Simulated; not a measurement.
# How long does r²SCAN take for P2S3?

The system is a crystal of composition P2S3. A run at the r²SCAN level (20 atoms, 7×3×3 k mesh) took 2.1 min, on 1 thread of an Intel Xeon Platinum 8375C (Ice Lake).

Cell: 20 atoms, space group P2_1/c, edges of 4.551, 10.048 and 11.585 Å, angles of 90°, 112.6° and 90°, 24.45 Å³ per atom. Single points with forces, stress, populations and field gradients, computed with an electronic-structure code. Settings: a 7×3×3 k mesh; no spin polarisation. Each one ran with 1 thread of an Intel Xeon Platinum 8375C (Ice Lake).

| Method | Basis | Gap (eV) | Pressure (GPa) | Largest force (eV/Å) | Wall time | Notes |
| --- | --- | --- | --- | --- | --- | --- |
| PBE | PAW, 420 eV | 2.30 | 2.0 | 0.364 | 80 s | also fields on a grid |
| r²SCAN | PAW, 500 eV | 2.56 | 0.5 | 0.125 | 2.1 min |  |

No ratio is drawn from the two times, since the runs differ in settings.

The r²SCAN run was launched with `dft run input.yaml --threads 1 --pin off --max-ram 2560MiB --backend cpu --events-out ev --progress --plain --runs-dir out`.

Each time is the wall time of a single run on a host shared with other jobs, which makes it rough. The program was a development build of December 2026, and later builds may differ in speed. Gaps are read on the k mesh, which can miss the band edges. Results belong to these settings; their convergence is not shown here.
